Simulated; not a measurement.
What LDA and CCSD(T) cost for AlB2H5O

AlB2H5O (SMILES BB[O][AlH2]) has 9 atoms, and is taken here as neutral and with spin multiplicity 1. A run at the CCSD(T)/def2-TZVPP level (205 basis functions) needed 53 s, on 2 threads of an Arm Neoverse V1. Every run below took under a minute.

Neighbour distances include: Al–O 1.68 Å, B–O 1.34 Å, B–B 1.67 Å, Al–H 1.58 Å. Single points, run with an electronic-structure code. Hardware for each run: 2 threads of an Arm Neoverse V1.

Method     Basis                       Energy (hartree)  Correlation energy (hartree)  HOMO–LUMO gap (eV)  Dipole (D)  Wall time  Notes
LDA        def2-TZVPP (205 functions)  −368.23102        –                             3.00                –           1.4 s
BLYP-D4    def2-TZVPP (205 functions)  −370.41823        –                             3.29                –           2.6 s
B97M-V     def2-TZVPP (205 functions)  −370.39388        –                             3.81                –           11 s
r²SCAN-D4  def2-TZVPP (205 functions)  −370.34090        –                             3.86                0.88        5.5 s      also forces
HSE06-D4   def2-TZVPP (205 functions)  −370.15680        –                             4.76                –           3.1 s
PBE0-D4    def2-TZVPP (205 functions)  −370.17096        –                             5.54                –           2.8 s
ωB97X-V    def2-TZVPP (205 functions)  −370.36974        –                             10.15               –           8.5 s
PBE-QIDH   def2-TZVPP (205 functions)  −370.06152        –                             –                   –           5.5 s      8 frozen orbitals
MP2        def2-QZVPP (391 functions)  −369.72749        −0.54493                      –                   –           18 s       8 frozen orbitals
RPA@PBE    def2-TZVPP (205 functions)  −370.02741        −0.90619                      –                   –           6.0 s      8 frozen orbitals
CCSD(T)    def2-TZVPP (205 functions)  −369.73660        −0.56792                      –                   –           53 s       8 frozen orbitals

With matching settings and hardware, PBE-QIDH/def2-TZVPP took about 4.1 times as long as LDA/def2-TZVPP, RPA@PBE/def2-TZVPP about 4.5 times and CCSD(T)/def2-TZVPP about 39 times. No ratio to LDA/def2-TZVPP is drawn for r²SCAN-D4/def2-TZVPP or MP2/def2-QZVPP, since the runs differ in settings.

The CCSD(T)/def2-TZVPP run was launched with:
    dft run in.yaml --threads 2 --pin off --events-out ev --progress --plain --max-ram 4352MiB

Each time is the wall time of a single run on a host shared with other jobs, which makes it rough. The program was a development build of December 2026, and later builds may differ in speed. Unless noted, its times include a search for a lower state from other starts. Results belong to these settings; their convergence is not shown here.
